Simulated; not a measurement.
# How long does HSE06 take for BeGa31N32?

The system is a supercell of composition BeGa31N32. A run at the HSE06 level (64 atoms, 1×1×1 shifted k mesh) took 57 s, on one NVIDIA GB300 GPU and 8 threads of an Arm Neoverse V2.

Cell: 64 atoms, edges of 8.996 Å, angles of 90°, 11.38 Å³ per atom. Single point with forces, populations and analysis of states, run with an electronic-structure code. Settings: plane waves to 420 eV with PAW; a 1×1×1 shifted k mesh; spin-polarised; symmetry off. HSE06 took 57 s on one NVIDIA GB300 GPU and 8 threads of an Arm Neoverse V2. Result: gap 0.36 eV, largest force 0.223 eV/Å, net moment 1.00 μB.

At one k point in this cell, the results of HSE06 may be off.

Starting cell: 64 atoms, edges of 8.996 Å, angles of 90°, 11.38 Å³ per atom. Its atoms' positions may differ from those above. Relaxation of the atoms, run with an electronic-structure code. Further output: populations. Settings: plane waves to 420 eV with PAW; a 1×1×1 shifted k mesh; spin-polarised; symmetry off. PBEsol took 7.0 s on one NVIDIA GB300 GPU and 8 threads of an Arm Neoverse V2. Result: gap 0.01 eV, net moment 0.98 μB.

The HSE06 run was launched with `dft run in.yaml --threads 8 --pin off --max-ram 118750MiB --runs-dir r --events-out ev --progress --plain --backend cuda --devices 0,`.

Each time is the wall time of a single run on a shared host, where other jobs can slow it. Other jobs may have used the GPU too. The program was a development build of December 2026, and later builds may differ in speed. With spin, its times can include a search for a lower state. Gaps lie between the cell's highest filled and lowest empty level on the k mesh. The 1×1×1 mesh is coarse, and a denser one would cost more. Results belong to these settings; their convergence is not shown here.
